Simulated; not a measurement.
# BeB63N63 at 3 levels of theory: results, times and hardware

The system is a supercell of composition BeB63N63 with a charge of +2 per cell. A run at the HSE06 level (127 atoms, 1×1×1 shifted k mesh) took 21 s, on one NVIDIA H100 GPU and 4 threads of an AMD EPYC 7R13 (Zen 3), building on an earlier run. Every run below took under a minute.

Cell: 127 atoms, edges of 10.251 Å, angles of 60°, 6.00 Å³ per atom. Single points with forces, run with an electronic-structure code. Settings: no spin polarisation. Hardware for each run: one NVIDIA H100 GPU and 4 threads of an AMD EPYC 7R13 (Zen 3).

| Method | Basis | k mesh | Gap (eV) | Largest force (eV/Å) | Wall time | Notes |
| --- | --- | --- | --- | --- | --- | --- |
| PBE | PAW (an earlier set), 420 eV | 2×2×2 shifted | 1.70 | 0.128 | 7.8 s | started from an earlier run; also populations and analysis of states |
| r²SCAN | PAW (an earlier set), 500 eV | 1×1×1 shifted | 2.04 | 0.119 | 10 s |  |
| HSE06 | PAW (an earlier set), 420 eV | 1×1×1 shifted | 2.90 | 0.246 | 21 s | started from an earlier run; also populations and analysis of states |

No ratio to PBE is drawn for r²SCAN or HSE06, since the runs differ in settings.

Times are wall-clock times, each measured once on a shared host, where other jobs can slow it. Other jobs may have used the GPU too. The times of the program are those of a development build of December 2026. Gaps lie between the cell's highest filled and lowest empty level on the k mesh. The 1×1×1 mesh is coarse, and a denser one would cost more. Results belong to these settings; their convergence is not shown here.
